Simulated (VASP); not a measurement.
# What PBE and PBE0 cost for Pt2ZnAs

The system is a crystal of composition Pt2ZnAs. A run at the PBE0 level (4 atoms, 4×4×2 k mesh) finished in 37 min in VASP, with 1 MPI rank on an AMD EPYC 7R13 (Zen 3).

Cell: 4 atoms, space group R-3m, edges of 3.480, 3.480 and 6.363 Å, angles of 74.1°, 105.9° and 120°, 15.83 Å³ per atom. Single points with forces and stress, run with VASP 6.6.1. Settings: no spin polarisation.
- PBE (plane waves to 500 eV with PAW (As, Pt, Zn); 6×6×6 mesh): 41 s with 1 MPI rank on an AMD EPYC (Zen 5); no gap, pressure 20.5 GPa, largest force 1.890 eV/Å
- PBE0 (plane waves to 400 eV with PAW (As, Pt, Zn); 4×4×2 mesh; symmetry off): 37 min with 1 MPI rank on an AMD EPYC 7R13 (Zen 3); no gap, pressure 14.8 GPa, largest force 1.288 eV/Å

No cost ratio is given, since the runs differ in hardware and settings. The forces show that the atoms are well away from equilibrium. The time of PBE0 includes a first step with PBE, which took 17 s.

Each step of the PBE0 run was launched with `mpirun -np 1 vasp_std > vasp.out`.

Each time is the wall time of a single run on a host shared with other jobs, which makes it rough. The 4×4×2 mesh is coarse, and a denser one would cost more. Results belong to these settings; their convergence is not shown here.
